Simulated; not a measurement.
# How long does r²SCAN take for Y2AsS?

The system is a crystal of composition Y2AsS. A relaxation of cell and atoms at the r²SCAN level (4 atoms, 12×12×12 k mesh) needed 4.9 min, on 1 thread of an Arm Neoverse V1. Every run below took under ten minutes.

Starting cell: 4 atoms, space group R-3m, edges of 6.926 Å, angles of 33.8°, 22.92 Å³ per atom. Relaxations of cell and atoms, run with an electronic-structure code. Settings: no spin polarisation. Each run used 1 thread of an Arm Neoverse V1.

| Method | Basis | k mesh | Relaxed volume (Å³/atom) | Gap (eV) | Wall time |
| --- | --- | --- | --- | --- | --- |
| PBE | PAW, 420 eV | 15×15×15 | 22.97 | none | 3.0 min |
| r²SCAN | PAW, 500 eV | 12×12×12 | 22.93 | none | 4.9 min |

No cost ratio is given, since the runs differ in settings.

The r²SCAN run was launched with `dft run input.yaml --threads 1 --pin off --max-ram 2560MiB --backend cpu --events-out ev --progress --plain --runs-dir out`.

Times are wall-clock times, each measured once on a host shared with other jobs, which makes it rough. The program was a development build of December 2026, and later builds may differ in speed. The results hold for the settings shown, and need not be converged.
